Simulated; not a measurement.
# Timings for GdPdP: PBE, r²SCAN and more

The system is a crystal of composition GdPdP. A relaxation of cell and atoms at the r²SCAN level (6 atoms, 9×9×4 k mesh) took 51 s, on 8 threads of an Arm Neoverse V2.

Starting cell: 6 atoms, space group P6_3/mmc, edges of 4.182, 4.182 and 7.692 Å, angles of 90°, 90° and 120°, 19.41 Å³ per atom. Relaxations of cell and atoms, computed with an electronic-structure code. Further output: populations. Settings: a 9×9×4 k mesh; spin-polarised.

| Method | Basis | Relaxed volume (Å³/atom) | Gap (eV) | Net moment (μB) | Wall time | Hardware | Notes |
| --- | --- | --- | --- | --- | --- | --- | --- |
| PBE | PAW, 420 eV | 19.43 | none | 14.04 | 30 s | 8 threads, Arm Neoverse V1 | also fields on a grid |
| PBEsol | PAW, 420 eV | 18.62 | none | 14.05 | 35 s | 8 threads, Arm Neoverse V1 | also fields on a grid |
| r²SCAN | PAW, 500 eV | 19.21 | none | 14.17 | 51 s | 8 threads, Arm Neoverse V2 |  |

No ratio to PBE is drawn for r²SCAN, since the runs differ in hardware and settings.

The r²SCAN run was launched with `dft run input.yaml --threads 8 --pin off --max-ram 14336MiB --backend cpu --events-out ev --progress --plain --runs-dir out`.

Each time is the wall time of a single run on a host shared with other jobs, which makes it rough. The program was a development build of December 2026, and later builds may differ in speed. Some runs may not have reached the lowest state. Results belong to these settings; their convergence is not shown here.
